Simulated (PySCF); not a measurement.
# C2H11O2PSi3 at 2 levels of theory: results, times and hardware

C2H11O2PSi3 (SMILES COC(=O)[SiH2]P([SiH3])[SiH3]) has 19 atoms, and is taken here as neutral and with spin multiplicity 1. An NMR calculation at the PBE0/pcSseg-1 level (219 basis functions) finished in 33 s in PySCF, on 1 thread of an Arm Neoverse V2. Every run below took under a minute.

Neighbour distances include: Si–P 2.25 to 2.28 Å, Si–C 1.93 Å, C–O 1.21 to 1.42 Å, Si–H 1.49 to 1.50 Å. NMR calculations, run with PySCF 2.14.0 (with in-house routines). Settings: pcSseg-1 (219 functions); density fitting. Hardware for each run: 1 thread of an Arm Neoverse V2.

| Method | Mean C shielding (ppm) | Mean H shielding (ppm) | HOMO–LUMO gap (eV) | Wall time | Notes |
| --- | --- | --- | --- | --- | --- |
| B97-2 | 65.4 | 27.37 | 6.26 | 33 s |  |
| PBE0 | 62.9 | 27.12 | 6.66 | 33 s | continuum solvent, water |

No ratio is drawn from the two times, since the runs differ in settings.

Each time is the wall time of a single run on a host shared with other jobs, which makes it rough. The results hold for the settings shown, and need not be converged.
